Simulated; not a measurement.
# Timings for C5H7B2N: r²SCAN, CCSD(T) and more

C5H7B2N (SMILES Bc1cncc(B)c1) has 15 atoms, and is taken here as neutral and with spin multiplicity 1. A run at the CCSD(T)/def2-SVP level (147 basis functions) needed 1.8 min, on 2 threads of an Intel Xeon at 2.5 GHz (Skylake/Cascade Lake). Every run below took under five minutes.

Neighbour distances include: C–N 1.34 Å, C–C 1.41 to 1.42 Å, B–C 1.54 Å, C–H 1.10 to 1.11 Å. Single points, run with an electronic-structure code. Each run used 2 threads of an Intel Xeon at 2.5 GHz (Skylake/Cascade Lake).
- MP2 (def2-TZVPP, 346 functions; 8 frozen orbitals): 56 s; energy −298.47420 hartree, correlation energy −1.16378 hartree
- CCSD(T) (def2-SVP, 147 functions; 8 frozen orbitals): 1.8 min; energy −298.04486 hartree, correlation energy −1.05875 hartree

No ratio is drawn from the two times, since the runs differ in settings.

Another geometry was used too. Neighbour distances include: C–N 1.32 Å, C–C 1.40 Å, B–C 1.55 Å, C–H 1.08 Å. Single point, computed with an electronic-structure code. Settings: def2-SVP (147 functions); no search from other starts. r²SCAN-D4 took 6.0 s on 2 threads of an Intel Xeon at 2.5 GHz (Skylake/Cascade Lake). Result: energy −298.74409 hartree, HOMO–LUMO gap 3.03 eV.

The CCSD(T)/def2-SVP run was launched with `dft run input.yaml --threads 2 --pin off --max-ram 5220MiB --events-out events.jsonl --progress --plain --runs-dir runs`.

Each time is the wall time of a single run on a host shared with other jobs, which makes it rough. The program was a development build of December 2026, and later builds may differ in speed. Unless noted, its times include a search for a lower state from other starts. The results hold for the settings shown, and need not be converged.
